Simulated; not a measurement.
CH7SiSn at 4 levels of theory: results, times and hardware

CH7SiSn (SMILES [CH3][SnH][SiH3]) has 10 atoms, and is taken here as neutral and with spin multiplicity 2. A run at the CCSD(T)/def2-SVP level (93 basis functions) finished in 13 s, on 2 threads of an Intel Xeon Platinum 8488C (Sapphire Rapids).

Neighbour distances include: Sn–Si 2.58 Å, Sn–C 2.17 Å, Sn–H 1.73 Å, Si–H 1.50 Å. Single points, run with an electronic-structure code. Settings: unrestricted; core potential. Hardware for each run: 2 threads of an Intel Xeon Platinum 8488C (Sapphire Rapids).

Method   Basis                       Energy (hartree)  Correlation energy (hartree)  Dipole (D)  Wall time  Notes
PBE0     def2-TZVPD (199 functions)  −545.92247        –                             0.77        6.9 s      also forces
MP2      def2-TZVPP (221 functions)  −544.84846        −0.62554                      –           5.4 s      10 frozen orbitals
CCSD(T)  def2-SVP (93 functions)     −544.48514        −0.41848                      –           13 s       10 frozen orbitals

No ratio to PBE0/def2-TZVPD is drawn for MP2/def2-TZVPP or CCSD(T)/def2-SVP, since the runs differ in settings.

Another geometry was used too. Neighbour distances include: Sn–Si 2.64 Å, Sn–C 2.25 Å, Sn–H 1.79 Å, Si–H 1.46 Å. Single point, run with an electronic-structure code. Settings: def2-SVP (93 functions); unrestricted; no search from other starts; core potential. r²SCAN-D4 took 2.7 s on 2 threads of an Intel Xeon Platinum 8488C (Sapphire Rapids). Result: energy −545.95714 hartree.

The CCSD(T)/def2-SVP run was launched with:
    dft run input.yaml --threads 2 --pin off --max-ram 4350MiB --events-out events.jsonl --progress --plain --runs-dir runs

Times are wall-clock times, each measured once on a shared host, where other jobs can slow it. The program was a development build of December 2026, and later builds may differ in speed. Unless noted, its times include a search for a lower state from other starts. Results belong to these settings; their convergence is not shown here.
